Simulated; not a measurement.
# The cost of calculations on TiSi

The system is a crystal of composition TiSi. A run at the r²SCAN level (8 atoms, 13×7×10 k mesh) needed 2.9 min, on 1 thread of an Intel Xeon Platinum 8488C (Sapphire Rapids). Every run below took under five minutes.

Cell: 8 atoms, space group Cmcm, edges of 3.618, 6.492 and 4.973 Å, angles of 90°, 14.60 Å³ per atom. Single points with forces, stress, populations and field gradients, run with an electronic-structure code. Settings: a 13×7×10 k mesh; no spin polarisation. Hardware for each run: 1 thread of an Intel Xeon Platinum 8488C (Sapphire Rapids).

| Method | Basis | Gap (eV) | Pressure (GPa) | Largest force (eV/Å) | Wall time | Notes |
| --- | --- | --- | --- | --- | --- | --- |
| LDA | PAW, 420 eV | none | 2.6 | 0.046 | 85 s |  |
| PBEsol | PAW, 420 eV | none | 6.3 | 0.018 | 82 s |  |
| r²SCAN | PAW, 500 eV | none | 9.6 | 0.134 | 2.9 min | also fields on a grid |

No ratio to LDA is drawn for r²SCAN, since the runs differ in settings.

The r²SCAN run was launched with `dft run input.yaml --threads 1 --pin off --max-ram 3072MiB --backend cpu --events-out ev --progress --plain --runs-dir out`.

Each time is the wall time of a single run on a host shared with other jobs, which makes it rough. The times of the program are those of a development build of December 2026. Results belong to these settings; their convergence is not shown here.
